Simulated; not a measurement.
# Timings for CAlO: PBE, CCSDT(Q) and more

CAlO has 3 atoms, and is taken here as neutral and with spin multiplicity 2. A run at the CCSDT(Q)/cc-pVTZ level (94 basis functions) needed 27 s, on one NVIDIA H100 GPU and 2 threads of an AMD EPYC 7R13 (Zen 3). Every run below took under a minute.

Neighbour distances: Al–O 1.82 Å, C–O 1.18 Å. Single points, run with an electronic-structure code.

| Method | Basis | Energy (hartree) | Correlation energy (hartree) | Wall time | Hardware | Notes |
| --- | --- | --- | --- | --- | --- | --- |
| PBE | cc-pVTZ (94 functions) | −355.45319 | – | 2.3 s | 1 × NVIDIA H100 + 2 threads, AMD EPYC 7R13 (Zen 3) | unrestricted |
| r²SCAN | cc-pVTZ (94 functions) | −355.62402 | – | 3.2 s | 1 × NVIDIA H100 + 2 threads, AMD EPYC 7R13 (Zen 3) | unrestricted |
| HF | cc-pVTZ (94 functions) | −354.62569 | – | 2.3 s | 1 thread, AMD EPYC 7R13 (Zen 3) | unrestricted |
| B3LYP | cc-pVTZ (94 functions) | −355.73691 | – | 3.3 s | 1 × NVIDIA H100 + 2 threads, AMD EPYC 7R13 (Zen 3) | unrestricted |
| PBE0 | cc-pVTZ (94 functions) | −355.46755 | – | 2.5 s | 1 × NVIDIA H100 + 2 threads, AMD EPYC 7R13 (Zen 3) | unrestricted |
| ωB97M-V | cc-pVTZ (94 functions) | −355.67084 | – | 1.8 s | 1 × NVIDIA H100 + 2 threads, AMD EPYC 7R13 (Zen 3) | unrestricted |
| B2PLYP | cc-pVTZ (94 functions) | −355.51767 | – | 2.1 s | 1 × NVIDIA H100 + 2 threads, AMD EPYC 7R13 (Zen 3) | 7 frozen orbitals; unrestricted |
| MP2 | def2-SVP (46 functions) | −354.72406 | −0.32469 | 1.5 s | 1 thread, Arm Neoverse V2 | no frozen orbitals; restricted open-shell; also forces |
| RPA@PBE | cc-pVTZ (94 functions) | −355.25962 | −0.66930 | 1.8 s | 1 × NVIDIA H100 + 2 threads, AMD EPYC 7R13 (Zen 3) | 7 frozen orbitals; unrestricted |
| CCSD(T) | cc-pVTZ (94 functions) | −355.05960 | −0.43391 | 3.8 s | 1 × NVIDIA H100 + 2 threads, AMD EPYC 7R13 (Zen 3) | 7 frozen orbitals; unrestricted |
| CCSD(T) | def2-QZVPP (184 functions) | −355.09922 | −0.45934 | 27 s | 4 threads, Intel Xeon at 2.6 GHz | 7 frozen orbitals; unrestricted |
| CCSDT | 6-31G (31 functions) | −354.73930 | −0.23475 | 26 s | 1 thread, Arm Neoverse V2 | 7 frozen orbitals; unrestricted; also forces |
| CCSDT(Q) | cc-pVTZ (94 functions) | −355.06246 | −0.43677 | 27 s | 1 × NVIDIA H100 + 2 threads, AMD EPYC 7R13 (Zen 3) | 7 frozen orbitals; unrestricted |

No ratio to PBE/cc-pVTZ is drawn for the higher levels, because of different hardware or settings or searches for a lower state. CCSDT(Q)/cc-pVTZ lies 2.86 millihartree below CCSD(T)/cc-pVTZ. The T1 diagnostic reaches 0.087, so coupled cluster is less dependable here than usual.

The CCSDT(Q)/cc-pVTZ run was launched with `dft run in.yaml --threads 2 --pin off --events-out ev --progress --plain --max-ram 15360MiB --backend cuda --devices 0, --max-vram 18GiB`.

Each time is the wall time of a single run on a host shared with other jobs, which makes it rough. Other jobs may have used the GPU too. The times of the program are those of a development build of December 2026. Unless noted, its times include a search for a lower state from other starts. Results belong to these settings; their convergence is not shown here.
